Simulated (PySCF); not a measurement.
# The cost of calculations on C3H3ClS

C3H3ClS (SMILES C=C(Cl)C=S) has 8 atoms, and is taken here as neutral and with spin multiplicity 1. An NMR calculation at the PBE0/cc-pVTZ level (200 basis functions) took 16 s in PySCF, on 1 thread of an Arm Neoverse V1.

Neighbour distances: C–Cl 1.73 Å, C–S 1.62 Å, C–C 1.34 to 1.44 Å, C–H 1.08 to 1.09 Å. NMR calculations, run with PySCF 2.14.0 (with in-house routines). Settings: density fitting. Each one ran with 1 thread of an Arm Neoverse V1.

| Method | Basis | Mean C shielding (ppm) | Mean H shielding (ppm) | HOMO–LUMO gap (eV) | Wall time |
| --- | --- | --- | --- | --- | --- |
| CAM-B3LYP | pcSseg-1 (114 functions) | 0.9 | 23.74 | 6.10 | 8.5 s |
| PBE0 | cc-pVTZ (200 functions) | 12.4 | 23.46 | 3.66 | 16 s |

No ratio is drawn from the two times, since the runs differ in settings.

Each time is the wall time of a single run on a host shared with other jobs, which makes it rough. The results hold for the settings shown, and need not be converged.
